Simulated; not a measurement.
# C4H7N3O: results and run times by method

C4H7N3O (SMILES COc1cncn1N) has 15 atoms, and is taken here as neutral and with spin multiplicity 1. A run at the CCSD(T)/def2-SVP level (147 basis functions) finished in 2.2 min, on 2 threads of an Arm Neoverse N1. Every run below took under five minutes.

Neighbour distances include: C–O 1.35 to 1.42 Å, N–N 1.39 Å, C–N 1.31 to 1.38 Å, C–C 1.38 Å. Single points, computed with an electronic-structure code. Each run used 2 threads of an Arm Neoverse N1.

| Method | Basis | Energy (hartree) | Correlation energy (hartree) | Wall time | Notes |
| --- | --- | --- | --- | --- | --- |
| MP2 | def2-TZVPP (346 functions) | −395.33375 | −1.49146 | 31 s | 8 frozen orbitals |
| CCSD(T) | def2-SVP (147 functions) | −394.69033 | −1.29770 | 2.2 min | 8 frozen orbitals |

No ratio is drawn from the two times, since the runs differ in settings.

Another geometry was used too. Neighbour distances include: C–O 1.36 to 1.41 Å, N–N 1.39 Å, C–N 1.30 to 1.37 Å, C–C 1.36 Å. Single point, run with an electronic-structure code. Settings: def2-SVP (147 functions); no search from other starts. r²SCAN-D4 took 6.0 s on 2 threads of an Arm Neoverse N1. Result: energy −395.54965 hartree, HOMO–LUMO gap 5.43 eV.

The CCSD(T)/def2-SVP run was launched with `dft run input.yaml --threads 2 --pin off --max-ram 5220MiB --events-out events.jsonl --progress --plain --runs-dir runs`.

Times are wall-clock times, each measured once on a shared host, where other jobs can slow it. The times of the program are those of a development build of December 2026. Unless noted, its times include a search for a lower state from other starts. The results hold for the settings shown, and need not be converged.
